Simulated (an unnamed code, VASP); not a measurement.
# The cost of calculations on YbRh6As4

The system is a crystal of composition YbRh6As4. A run at the r²SCAN level (11 atoms, 4×4×6 k mesh) needed 37 min in VASP, with 1 MPI rank on an Intel Xeon.

Starting cell: 11 atoms, space group P-6m2, edges of 7.210, 7.210 and 3.756 Å, angles of 90°, 90° and 120°, 15.37 Å³ per atom. Relaxation of the atoms, computed with the unnamed code. Further output: DOS, populations and fields on a grid. Settings: plane waves to 420 eV with PAW; a 4×4×6 k mesh; no spin polarisation; started from an earlier run; PBE. Result: no gap.

Another cell: 11 atoms, space group P-6m2, edges of 7.197, 7.197 and 3.750 Å, angles of 90°, 90° and 120°, 15.29 Å³ per atom. Single point with forces and stress, computed with VASP 6.6.1. Settings: plane waves to 520 eV with PAW (As, Rh_pv, Yb); a 4×4×6 k mesh; no spin polarisation. r²SCAN took 37 min with 1 MPI rank on an Intel Xeon. Result: no gap, pressure 3.1 GPa, largest force 0.147 eV/Å.

The time of r²SCAN includes a first step with PBE, which took 11 min.

Each step of the r²SCAN run was launched with `mpirun -np 1 vasp_std > vasp.out`.

Each time is the wall time of a single run on a shared host, where other jobs can slow it. Results belong to these settings; their convergence is not shown here.
